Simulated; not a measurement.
# How long does CCSD(T) take for C2H5NS?

C2H5NS (SMILES N=CCS) has 9 atoms, and is taken here as neutral and with spin multiplicity 1. A run at the CCSD(T)/def2-TZVPP level (205 basis functions) finished in 81 s, on 2 threads of an Arm Neoverse V1.

Neighbour distances include: C–S 1.82 Å, C–N 1.26 Å, C–C 1.49 Å, S–H 1.34 Å. Single points, run with an electronic-structure code. Each run used 2 threads of an Arm Neoverse V1.

| Method | Basis | Energy (hartree) | Correlation energy (hartree) | HOMO–LUMO gap (eV) | Dipole (D) | Wall time | Notes |
| --- | --- | --- | --- | --- | --- | --- | --- |
| BLYP-D4 | def2-TZVPP (205 functions) | −532.16274 | – | 4.19 | – | 2.4 s |  |
| revPBE-D4 | def2-TZVPP (205 functions) | −532.11658 | – | 4.23 | – | 2.2 s |  |
| B97M-V | def2-TZVPP (205 functions) | −532.09589 | – | 4.90 | – | 11 s |  |
| r²SCAN-D4 | def2-TZVPP (205 functions) | −532.09833 | – | 4.66 | 2.43 | 6.0 s | also forces |
| BHLYP-D4 | def2-TZVPP (205 functions) | −532.12557 | – | 8.91 | – | 3.8 s |  |
| HSE06-D4 | def2-TZVPP (205 functions) | −531.89529 | – | 5.77 | – | 4.6 s |  |
| PBE0-D4 | def2-TZVPP (205 functions) | −531.91057 | – | 6.56 | – | 3.1 s |  |
| B2PLYP | def2-TZVPP (205 functions) | −531.96239 | – | – | – | 7.5 s | 8 frozen orbitals |
| MP2 | def2-QZVPP (391 functions) | −531.44922 | −0.76300 | – | – | 28 s | 8 frozen orbitals |
| RPA@PBE | def2-TZVPP (205 functions) | −531.79933 | −1.17437 | – | – | 6.0 s | 8 frozen orbitals |
| CCSD(T) | def2-TZVPP (205 functions) | −531.45392 | −0.78527 | – | – | 81 s | 8 frozen orbitals |

With matching settings and hardware, B2PLYP/def2-TZVPP took about 3.2 times as long as BLYP-D4/def2-TZVPP, RPA@PBE/def2-TZVPP about 2.5 times and CCSD(T)/def2-TZVPP about 34 times. No ratio to BLYP-D4/def2-TZVPP is drawn for r²SCAN-D4/def2-TZVPP or MP2/def2-QZVPP, since the runs differ in settings.

The CCSD(T)/def2-TZVPP run was launched with `dft run in.yaml --threads 2 --pin off --events-out ev --progress --plain --max-ram 4352MiB`.

Each time is the wall time of a single run on a host shared with other jobs, which makes it rough. The program was a development build of December 2026, and later builds may differ in speed. Unless noted, its times include a search for a lower state from other starts. Results belong to these settings; their convergence is not shown here.
